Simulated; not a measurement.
# How long does r²SCAN take for C4H6N2O?

C4H6N2O (SMILES COn1ccnc1) has 13 atoms, and is taken here as neutral and with spin multiplicity 1. A run at the r²SCAN-D4/def2-SVP level (128 basis functions) took 2.8 s, on 2 threads of an Intel Xeon at 2.7 GHz. Every run below took under ten seconds.

Neighbour distances include: N–O 1.38 Å, C–O 1.42 Å, C–N 1.30 to 1.37 Å, C–C 1.36 Å. Single points, run with an electronic-structure code. Each run used 2 threads of an Intel Xeon at 2.7 GHz.
- r²SCAN-D4 (def2-SVP, 128 functions; no search from other starts): 2.8 s; energy −340.23969 hartree, HOMO–LUMO gap 5.77 eV
- HF (STO-3G, 41 functions): 0.45 s; energy −334.36598 hartree

No cost ratio is given, since the runs differ in settings.

The r²SCAN-D4/def2-SVP run was launched with `dft run input.yaml --threads 2 --pin off --max-ram 5220MiB --events-out events.jsonl --progress --plain --runs-dir runs`.

Times are wall-clock times, each measured once on a host shared with other jobs, which makes it rough. The times of the program are those of a development build of December 2026. Unless noted, its times include a search for a lower state from other starts. Results belong to these settings; their convergence is not shown here.
